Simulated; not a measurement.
# Ac2Te: results and run times by method

The system is a crystal of composition Ac2Te. A run at the r²SCAN level (3 atoms, 10×10×6 k mesh) needed 89 s, on 2 threads of an Arm Neoverse N1. Every run below took under five minutes.

Cell: 3 atoms, space group P-3m1, edges of 4.361, 4.361 and 7.820 Å, angles of 90°, 90° and 120°, 42.94 Å³ per atom. Single points with forces, stress and populations, computed with an electronic-structure code. Settings: plane waves to 600 eV with PAW; a 10×10×6 k mesh; no spin polarisation. Hardware for each run: 2 threads of an Arm Neoverse N1.

| Method | Gap (eV) | Pressure (GPa) | Largest force (eV/Å) | Wall time | Notes |
| --- | --- | --- | --- | --- | --- |
| LDA | none | −2.8 | 0.162 | 53 s |  |
| PBEsol | none | −1.8 | 0.134 | 52 s |  |
| r²SCAN | none | 0.5 | 0.030 | 89 s | also fields on a grid |

No ratio to LDA is drawn for r²SCAN, since the runs differ in settings.

The r²SCAN run was launched with `dft run input.yaml --threads 2 --pin off --max-ram 3072MiB --backend cpu --events-out ev --progress --plain --runs-dir out`.

Each time is the wall time of a single run on a shared host, where other jobs can slow it. The program was a development build of December 2026, and later builds may differ in speed. Results belong to these settings; their convergence is not shown here.
